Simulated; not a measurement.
# Al2NH2F2 at 2 levels of theory: results, times and hardware

Al2NH2F2 (SMILES [F][AlH][N][AlH][F]) has 7 atoms, and is taken here as neutral and with spin multiplicity 2. A run at the r²SCAN-D4/def2-SVP level (88 basis functions) took 3.6 s, on 2 threads of an Intel Xeon Platinum 8259CL (Cascade Lake). Every run below took under ten seconds.

Neighbour distances: Al–F 1.65 Å, Al–N 1.77 to 1.78 Å, Al–H 1.52 Å. Single points, run with an electronic-structure code. Settings: unrestricted. Each one ran with 2 threads of an Intel Xeon Platinum 8259CL (Cascade Lake).

| Method | Basis | Energy (hartree) | Wall time | Notes |
| --- | --- | --- | --- | --- |
| r²SCAN-D4 | def2-SVP (88 functions) | −740.10843 | 3.6 s | no search from other starts |
| HF | STO-3G (35 functions) | −729.11210 | 0.93 s |  |

No ratio is drawn from the two times, since the runs differ in settings.

The r²SCAN-D4/def2-SVP run was launched with `dft run input.yaml --threads 2 --pin off --max-ram 4350MiB --events-out events.jsonl --progress --plain --runs-dir runs`.

Times are wall-clock times, each measured once on a host shared with other jobs, which makes it rough. The times of the program are those of a development build of December 2026. Unless noted, its times include a search for a lower state from other starts. Results belong to these settings; their convergence is not shown here.
